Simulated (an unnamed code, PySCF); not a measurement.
# Timings for C4H8F: r²SCAN and more

C4H8F (SMILES CC[CH]CF) has 13 atoms, and is taken here as neutral and with spin multiplicity 2.

Neighbour distances: C–F 1.41 Å, C–C 1.47 to 1.52 Å, C–H 1.08 to 1.10 Å. Single points, computed with the unnamed code. Settings: unrestricted. Hardware for each run: 2 threads of an AMD EPYC (Zen 3).
- r²SCAN-D4 (def2-SVP, 110 functions; no search from other starts): 9.4 s; energy −256.68276 hartree
- HF (STO-3G, 33 functions): 1.6 s; energy −252.26929 hartree

No cost ratio is given, since the runs differ in settings.

Neighbour distances: C–F 1.41 Å, C–C 1.47 to 1.52 Å, C–H 1.08 to 1.10 Å. Single point, run with PySCF 2.14.0 (with in-house routines). Settings: def2-TZVP (203 functions); unrestricted; density fitting; M06-2X. Result: energy −257.00243 hartree, dipole 1.94 D.

The r²SCAN-D4/def2-SVP run was launched with `dft run input.yaml --threads 2 --pin off --max-ram 4350MiB --events-out events.jsonl --progress --plain --runs-dir runs`.

Each time is the wall time of a single run on a host shared with other jobs, which makes it rough. The times of the unnamed code are those of a development build of December 2026. Unless noted, its times include a search for a lower state from other starts. Results belong to these settings; their convergence is not shown here.
